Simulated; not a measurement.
B9As2H10: results and run times by method

B9As2H10 has 21 atoms, and is taken here with a charge of −1 and with spin multiplicity 1. A run at the RPA@PBE/def2-SVPD level (336 basis functions) finished in 55 s, on 4 threads of an Arm Neoverse V1, building on an earlier run. Every run below took under a minute.

Neighbour distances: As–As 2.47 Å, B–As 2.07 to 2.25 Å, B–B 1.75 to 1.86 Å, B–H 1.21 to 1.36 Å. Single points, computed with an electronic-structure code. Settings: no search from other starts. Hardware for each run: 4 threads of an Arm Neoverse V1.

Method     Basis                      Energy (hartree)  Correlation energy (hartree)  HOMO–LUMO gap (eV)  Wall time  Notes
PBE-D4     def2-SVPD (336 functions)  −4699.98534       –                             3.84                17 s       started from an earlier run
r²SCAN-D4  def2-SVP (240 functions)   −4700.83264       –                             4.18                15 s       started from an earlier run
HF         6-31G (155 functions)      −4695.66223       –                             10.35               3.3 s
B3LYP-D4   6-31G (155 functions)      −4701.03692       –                             5.20                6.5 s
PBE0-D4    def2-SVPD (336 functions)  −4700.18053       –                             5.45                27 s       started from an earlier run
MP2        def2-SVPD (336 functions)  −4697.22067       −1.45131                      –                   30 s       27 frozen orbitals; started from an earlier run
RPA@PBE    def2-SVPD (336 functions)  −4697.91644       −2.23431                      –                   55 s       27 frozen orbitals; started from an earlier run

At the same numerical settings on the same kind of machine, B3LYP-D4/6-31G took about 2.0 times as long as HF/6-31G. No ratio to HF/6-31G is drawn for PBE0-D4/def2-SVPD, MP2/def2-SVPD or RPA@PBE/def2-SVPD, since the runs differ in settings.

The RPA@PBE/def2-SVPD run was launched with:
    dft run in.yaml --threads 4 --pin off --events-out ev --progress --plain --max-ram 6963MiB

Times are wall-clock times, each measured once on a host shared with other jobs, which makes it rough. The times of the program are those of a development build of December 2026. The results hold for the settings shown, and need not be converged.
